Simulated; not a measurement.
# Timings for CH5F2O3Ta: PBE, CCSD(T) and more

CH5F2O3Ta has 12 atoms, and is taken here as neutral and with spin multiplicity 1. A run at the CCSD(T)/def2-TZVPP level (312 basis functions) finished in 9.0 s, on one NVIDIA H100 GPU and 2 threads of an AMD EPYC 7R13 (Zen 3). Every run below took under ten seconds.

Neighbour distances include: Ta–F 1.88 to 1.92 Å, Ta–O 1.86 to 1.91 Å, C–O 1.39 Å, Ta–H 2.51 Å. Single points, run with an electronic-structure code. Settings: core potential. Each run used one NVIDIA H100 GPU and 2 threads of an AMD EPYC 7R13 (Zen 3).

| Method | Basis | Energy (hartree) | Correlation energy (hartree) | HOMO–LUMO gap (eV) | Dipole (D) | Wall time | Notes |
| --- | --- | --- | --- | --- | --- | --- | --- |
| PBE-D4 | def2-TZVPP (312 functions) | −523.58779 | – | 5.56 | 2.24 | 2.5 s | also forces |
| r²SCAN-D4 | def2-TZVPP (312 functions) | −523.85040 | – | 6.05 | 2.24 | 2.9 s | also forces |
| B3LYP-D4 | def2-TZVPP (312 functions) | −524.06031 | – | 7.48 | 2.27 | 2.3 s | also forces |
| PBE0-D4 | def2-TZVPP (312 functions) | −523.53297 | – | 7.98 | – | 2.2 s |  |
| ωB97X-V | def2-TZVPP (312 functions) | −523.83422 | – | 12.69 | – | 2.9 s |  |
| B2PLYP | def2-TZVPP (312 functions) | −523.63191 | – | – | – | 2.3 s | 6 frozen orbitals |
| MP2 | def2-QZVPP (573 functions) | −523.15326 | −1.97419 | – | – | 3.5 s | 6 frozen orbitals |
| CCSD(T) | def2-TZVPP (312 functions) | −523.02708 | −1.87031 | – | – | 9.0 s | 6 frozen orbitals |

No ratio to PBE-D4/def2-TZVPP is drawn for the higher levels, because of different settings or a GPU on a shared host.

The CCSD(T)/def2-TZVPP run was launched with `dft run in.yaml --threads 2 --pin off --events-out ev --progress --plain --max-ram 22528MiB --backend cuda --devices 0, --max-vram 18GiB`.

Each time is the wall time of a single run on a host shared with other jobs, which makes it rough. Other jobs may have used the GPU too. The program was a development build of December 2026, and later builds may differ in speed. Unless noted, its times include a search for a lower state from other starts. The results hold for the settings shown, and need not be converged.
